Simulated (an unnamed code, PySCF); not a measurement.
# What r²SCAN cost for C5H6O3S

C5H6O3S (SMILES O=S(=O)(O)C1=CC=CC1) has 15 atoms, and is taken here as neutral and with spin multiplicity 1.

Neighbour distances include: S–O 1.43 to 1.62 Å, C–S 1.75 Å, C–C 1.34 to 1.49 Å, O–H 0.96 Å. Single points, run with the unnamed code. Each one ran with 4 threads of an Arm Neoverse V2.

| Method | Basis | Energy (hartree) | Wall time | Notes |
| --- | --- | --- | --- | --- |
| r²SCAN-D4 | def2-SVP (160 functions) | −817.22032 | 2.0 s | no search from other starts |
| HF | STO-3G (55 functions) | −804.73717 | 0.22 s |  |

No ratio is drawn from the two times, since the runs differ in settings.

Neighbour distances include: S–O 1.43 to 1.62 Å, C–S 1.75 Å, C–C 1.34 to 1.49 Å, O–H 0.96 Å. NMR calculation, run with PySCF 2.14.0 (with in-house routines). Settings: pcSseg-1 (190 functions); density fitting; PBE0. Result: mean C shielding 60.3 ppm, mean H shielding 26.22 ppm, HOMO–LUMO gap 5.62 eV.

The r²SCAN-D4/def2-SVP run was launched with `dft run input.yaml --threads 4 --pin off --max-ram 7830MiB --events-out events.jsonl --progress --plain --runs-dir runs`.

Times are wall-clock times, each measured once on a host shared with other jobs, which makes it rough. The times of the unnamed code are those of a development build of December 2026. Unless noted, its times include a search for a lower state from other starts. Results belong to these settings; their convergence is not shown here.
